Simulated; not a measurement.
# Timings for BaAuBr3: PBEsol and r²SCAN

The system is a crystal of composition BaAuBr3. A relaxation of cell and atoms at the r²SCAN level (5 atoms, 8×8×8 k mesh) needed 56 s, on 1 thread of an Arm Neoverse V2. Every run below took under five minutes.

Starting cell: 5 atoms, space group Pm-3m, edges of 5.471 Å, angles of 90°, 32.76 Å³ per atom. Relaxation of cell and atoms, run with an electronic-structure code. Settings: plane waves to 500 eV with PAW; an 8×8×8 k mesh; no spin polarisation. r²SCAN took 56 s on 1 thread of an Arm Neoverse V2. Result: relaxed volume 32.53 Å³/atom, no gap.

Starting cell: 5 atoms, space group Pm-3m, edges of 5.405 Å, angles of 90°, 31.58 Å³ per atom. Relaxation of cell and atoms, run with an electronic-structure code. Further output: fields on a grid. Settings: plane waves to 420 eV with PAW; an 8×8×8 k mesh; no spin polarisation. PBEsol took 68 s on 1 thread of an Arm Neoverse N1. Result: relaxed volume 31.11 Å³/atom, no gap.

The r²SCAN run was launched with `dft run input.yaml --threads 1 --pin off --max-ram 2560MiB --backend cpu --events-out ev --progress --plain --runs-dir out`.

Times are wall-clock times, each measured once on a shared host, where other jobs can slow it. The times of the program are those of a development build of December 2026. Results belong to these settings; their convergence is not shown here.
